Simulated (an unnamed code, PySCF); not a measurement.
# What PBE and CCSD(T) cost for CH7FSi2

CH7FSi2 (SMILES FC[SiH2][SiH3]) has 11 atoms, and is taken here as neutral and with spin multiplicity 1. A run at the CCSD(T)/def2-TZVPP level (244 basis functions) took 74 s in the unnamed code, on 4 threads of an Arm Neoverse V2.

Neighbour distances include: Si–Si 2.34 Å, Si–C 1.90 Å, C–F 1.39 Å, Si–H 1.49 Å. Single points, computed with the unnamed code. Each one ran with 4 threads of an Arm Neoverse V2.

| Method | Basis | Energy (hartree) | Correlation energy (hartree) | HOMO–LUMO gap (eV) | Dipole (D) | Wall time | Notes |
| --- | --- | --- | --- | --- | --- | --- | --- |
| PBE-D4 | def2-TZVPP (244 functions) | −720.74697 | – | 6.15 | 1.36 | 1.8 s | also forces |
| r²SCAN-D4 | def2-TZVPP (244 functions) | −721.07920 | – | 6.72 | 1.42 | 3.2 s | also forces |
| B3LYP-D4 | def2-TZVPP (244 functions) | −721.26489 | – | 7.83 | 1.49 | 3.2 s | also forces |
| PBE0-D4 | def2-TZVPP (244 functions) | −720.81406 | – | 8.22 | – | 1.9 s |  |
| ωB97X-V | def2-TZVPP (244 functions) | −721.06583 | – | 12.52 | – | 6.0 s |  |
| B2PLYP | def2-TZVPP (244 functions) | −720.86066 | – | – | – | 3.5 s | 12 frozen orbitals |
| MP2 | def2-QZVPP (464 functions) | −720.06250 | −0.73009 | – | – | 15 s | 12 frozen orbitals |
| CCSD(T) | def2-TZVPP (244 functions) | −720.06448 | −0.75629 | – | – | 74 s | 12 frozen orbitals |

On like hardware and at like settings, r²SCAN-D4/def2-TZVPP took about 1.8 times as long as PBE-D4/def2-TZVPP, and B3LYP-D4/def2-TZVPP about 1.8 times. No ratio to PBE-D4/def2-TZVPP is drawn for the other higher levels, since the runs differ in settings.

Another geometry was used too. Neighbour distances include: Si–Si 2.31 Å, Si–C 1.92 Å, C–F 1.38 Å, Si–H 1.46 to 1.47 Å. NMR calculations, computed with PySCF 2.14.0 (with in-house routines). Settings: pcSseg-1 (117 functions); density fitting. Each run used 1 thread of an Arm Neoverse V2.

| Method | Mean C shielding (ppm) | Mean H shielding (ppm) | HOMO–LUMO gap (eV) | Notes |
| --- | --- | --- | --- | --- |
| KT2 | 106.5 | 27.46 | 6.05 |  |
| PBE0 | 108.8 | 27.60 | 8.29 | also field gradients |

The CCSD(T)/def2-TZVPP run was launched with `dft run in.yaml --threads 4 --pin off --events-out ev --progress --plain --max-ram 10444MiB`.

Each time is the wall time of a single run on a shared host, where other jobs can slow it. The unnamed code was a development build of December 2026, and later builds may differ in speed. Unless noted, its times include a search for a lower state from other starts. Results belong to these settings; their convergence is not shown here.
